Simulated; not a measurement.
# Timings for C5H5NSi: HF and r²SCAN

C5H5NSi (SMILES C#CC#CC=N[SiH3]) has 12 atoms, and is taken here as neutral and with spin multiplicity 1. A run at the r²SCAN-D4/def2-SVP level (127 basis functions) needed 2.2 s, on 2 threads of an Arm Neoverse V2.

Neighbour distances include: Si–N 1.71 Å, C–N 1.26 Å, C–C 1.21 to 1.41 Å, Si–H 1.46 to 1.47 Å. Single points, computed with an electronic-structure code. Each run used 2 threads of an Arm Neoverse V2.

| Method | Basis | Energy (hartree) | Wall time | Notes |
| --- | --- | --- | --- | --- |
| r²SCAN-D4 | def2-SVP (127 functions) | −537.18011 | 2.2 s | no search from other starts |
| HF | STO-3G (44 functions) | −529.07586 | 0.20 s |  |

No cost ratio is given, since the runs differ in settings.

The r²SCAN-D4/def2-SVP run was launched with `dft run input.yaml --threads 2 --pin off --max-ram 4350MiB --events-out events.jsonl --progress --plain --runs-dir runs`.

Times are wall-clock times, each measured once on a host shared with other jobs, which makes it rough. The program was a development build of December 2026, and later builds may differ in speed. Unless noted, its times include a search for a lower state from other starts. Results belong to these settings; their convergence is not shown here.
